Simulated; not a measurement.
# How long does CCSD(T) take for C3H10GaN?

C3H10GaN (SMILES CC(C)[NH][GaH2]) has 15 atoms, and is taken here as neutral and with spin multiplicity 1. A run at the CCSD(T)/def2-SVP level (138 basis functions) needed 14 s, on 4 threads of an Intel Xeon Platinum 8488C (Sapphire Rapids). Every run below took under a minute.

Neighbour distances include: Ga–N 1.82 Å, C–N 1.45 Å, C–C 1.51 to 1.52 Å, Ga–H 1.56 Å. Single points, computed with an electronic-structure code. Hardware for each run: 4 threads of an Intel Xeon Platinum 8488C (Sapphire Rapids).

| Method | Basis | Energy (hartree) | Correlation energy (hartree) | HOMO–LUMO gap (eV) | Dipole (D) | Wall time | Notes |
| --- | --- | --- | --- | --- | --- | --- | --- |
| LDA | def2-TZVPP (312 functions) | −2095.38793 | – | 4.00 | – | 1.4 s |  |
| revPBE-D4 | def2-TZVPP (312 functions) | −2099.85262 | – | 4.09 | – | 2.2 s |  |
| B97M-V | def2-TZVPP (312 functions) | −2099.64561 | – | 4.41 | – | 9.0 s |  |
| r²SCAN-D4 | def2-TZVPP (312 functions) | −2099.90031 | – | 4.53 | 1.28 | 5.5 s | also forces |
| HSE06-D4 | def2-TZVPP (312 functions) | −2099.54470 | – | 5.25 | – | 4.2 s |  |
| PBE0-D4 | def2-TZVPP (312 functions) | −2099.55693 | – | 6.02 | – | 4.3 s |  |
| r²SCAN0-D4 | def2-TZVPP (312 functions) | −2099.85833 | – | 6.33 | – | 5.5 s |  |
| B2PLYP | def2-TZVPP (312 functions) | −2099.48811 | – | – | – | 7.5 s | 13 frozen orbitals |
| MP2 | def2-TZVPP (312 functions) | −2098.17540 | −0.98336 | – | – | 6.5 s | 13 frozen orbitals |
| RPA@PBE | def2-TZVPP (312 functions) | −2098.74093 | −1.62086 | – | – | 6.5 s | 13 frozen orbitals |
| CCSD(T) | def2-SVP (138 functions) | −2097.65787 | −0.90656 | – | – | 14 s | 13 frozen orbitals |

On like hardware and at like settings, B2PLYP/def2-TZVPP took about 5.2 times as long as LDA/def2-TZVPP, MP2/def2-TZVPP about 4.5 times and RPA@PBE/def2-TZVPP about 4.5 times. No ratio to LDA/def2-TZVPP is drawn for r²SCAN-D4/def2-TZVPP or CCSD(T)/def2-SVP, since the runs differ in settings.

The CCSD(T)/def2-SVP run was launched with `dft run in.yaml --threads 4 --pin off --events-out ev --progress --plain --max-ram 10444MiB`.

Times are wall-clock times, each measured once on a shared host, where other jobs can slow it. The times of the program are those of a development build of December 2026. Unless noted, its times include a search for a lower state from other starts. The results hold for the settings shown, and need not be converged.
